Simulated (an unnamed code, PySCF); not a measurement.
# What PBE cost for H2

H2 has 2 atoms, and is taken here as neutral and with spin multiplicity 1.

No bond of normal length joins H and H, which come within 0.79 Å. Single points, computed with the unnamed code. Settings: pcseg-1 (10 functions). Each run used 1 thread of an Intel Xeon at 2.7 GHz.

| Method | Energy (hartree) | Correlation energy (hartree) | Wall time | Notes |
| --- | --- | --- | --- | --- |
| PBE-D4 | −1.16242 | – | 0.13 s |  |
| RPBE-D4 | −1.17446 | – | 0.12 s |  |
| B97M-V | −1.16730 | – | 0.33 s |  |
| r²SCAN-D3(BJ)-ATM | −1.16742 | – | 0.31 s |  |
| HF | −1.12888 | – | 0.08 s |  |
| B3LYP | −1.17549 | – | 0.14 s |  |
| PBE0 | −1.16489 | – | 0.12 s |  |
| ωB97M-V | −1.15613 | – | 0.29 s |  |
| B2PLYP | −1.16379 | – | 0.20 s | no frozen orbitals |
| MP2 | −1.15460 | −0.02573 | 0.08 s | no frozen orbitals |
| RPA@PBE | −1.18981 | −0.06114 | 0.14 s | no frozen orbitals |
| CCSD(T) | −1.16271 | −0.03383 | 0.23 s | no frozen orbitals |

No ratio to PBE-D4 is drawn for the higher levels, because of different settings or a very short run. MP2 gives 76 % of the correlation energy of CCSD(T).

Another geometry was used too. No bond of normal length joins H and H, which come within 1.03 Å. Single points, computed with PySCF 2.14.0. Settings: aug-cc-pVTZ (46 functions). Each run used 1 thread of an Arm Neoverse V1.

| Method | Energy (hartree) | Correlation energy (hartree) | HOMO–LUMO gap (eV) |
| --- | --- | --- | --- |
| PBE | −1.13742 | – | 8.35 |
| B3LYP | −1.14856 | – | 9.99 |
| B2PLYP | −1.13747 | – | – |
| CCSD(T) | −1.14193 | −0.04474 | – |
| CCSDT(Q) | −1.14193 | −0.04474 | – |

No ratio to PBE is drawn for the higher levels, because of a very short run.

The CCSDT(Q)/aug-cc-pVTZ run was launched with `OMP_NUM_THREADS=1 python input.py`.

Each time is the wall time of a single run on a host shared with other jobs, which makes it rough. The unnamed code was a development build of December 2026, and later builds may differ in speed. Unless noted, its times include a search for a lower state from other starts. Results belong to these settings; their convergence is not shown here.
